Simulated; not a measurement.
# What PBE and CCSD(T) cost for CdSe2

CdSe2 has 3 atoms, and is taken here with a charge of −1 and with spin multiplicity 4, which need not be its ground state. A run at the CCSD(T)/def2-SVPD level (116 basis functions) finished in 31 s, on 4 threads of an Arm Neoverse V1, building on an earlier run.

Neighbour distances: Cd–Se 2.83 Å. Single points, run with an electronic-structure code. Settings: unrestricted; no search from other starts; core potential; started from an earlier run. Hardware for each run: 4 threads of an Arm Neoverse V1.

| Method | Basis | Energy (hartree) | Correlation energy (hartree) | Wall time | Notes |
| --- | --- | --- | --- | --- | --- |
| LDA | def2-TZVPD (154 functions) | −4963.78497 | – | 3.0 s |  |
| PBE-D4 | def2-TZVPD (154 functions) | −4970.20817 | – | 8.0 s |  |
| r²SCAN-D4 | def2-TZVPD (154 functions) | −4970.95403 | – | 20 s |  |
| BHLYP-D4 | def2-TZVPD (154 functions) | −4970.81488 | – | 13 s |  |
| PBE0-D4 | def2-TZVPD (154 functions) | −4970.34729 | – | 13 s |  |
| ωB97M-V | def2-TZVPD (154 functions) | −4970.58588 | – | 53 s |  |
| PBE-QIDH | def2-TZVPD (154 functions) | −4969.58150 | – | 15 s | 18 frozen orbitals |
| MP2 | def2-TZVPD (154 functions) | −4967.60949 | −0.98510 | 4.7 s | 18 frozen orbitals |
| RPA@PBE | def2-TZVPD (154 functions) | −4967.97125 | −1.44375 | 8.0 s | 18 frozen orbitals |
| CCSD(T) | def2-SVPD (116 functions) | −4966.82721 | −0.82801 | 31 s | 18 frozen orbitals |

No ratio to PBE-D4/def2-TZVPD is drawn for the higher levels, because of different settings or a start from an earlier run. The highest filled level lies above zero in at least one run, where the extra charge is then held only by the finite basis.

The CCSD(T)/def2-SVPD run was launched with `dft run in.yaml --threads 4 --pin off --events-out ev --progress --plain --max-ram 3916MiB`.

Each time is the wall time of a single run on a host shared with other jobs, which makes it rough. The times of the program are those of a development build of December 2026. Results belong to these settings; their convergence is not shown here.
